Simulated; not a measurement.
# What PBE and HSE06 cost for C6V

C6V has 7 atoms, and is taken here with a charge of +1 and with spin multiplicity 1. A run at the HSE06-D4/def2-TZVP level (231 basis functions) needed 33 s, on 4 threads of an Arm Neoverse V2, building on an earlier run. Every run below took under a minute.

Neighbour distances: V–C 1.77 Å, C–C 1.29 to 1.32 Å. Single points, run with an electronic-structure code. Settings: def2-TZVP (231 functions); no search from other starts; started from an earlier run. Hardware for each run: 4 threads of an Arm Neoverse V2.

| Method | Energy (hartree) | HOMO–LUMO gap (eV) | Wall time | Notes |
| --- | --- | --- | --- | --- |
| PBE-D4 | −1171.58375 | – | 20 s | also forces |
| r²SCAN-D4 | −1171.90381 | 0.16 | 36 s |  |
| BHLYP-D4 | −1171.84562 | 3.91 | 19 s |  |
| HSE06-D4 | −1171.53643 | 1.88 | 33 s |  |
| PBE0-D4 | −1171.55276 | 2.63 | 19 s |  |

No ratio to PBE-D4 is drawn for the higher levels, since the runs differ in settings.

The HSE06-D4 run was launched with `dft run in.yaml --threads 4 --pin off --events-out ev --progress --plain --max-ram 4787MiB`.

Times are wall-clock times, each measured once on a shared host, where other jobs can slow it. The times of the program are those of a development build of December 2026. Results belong to these settings; their convergence is not shown here.
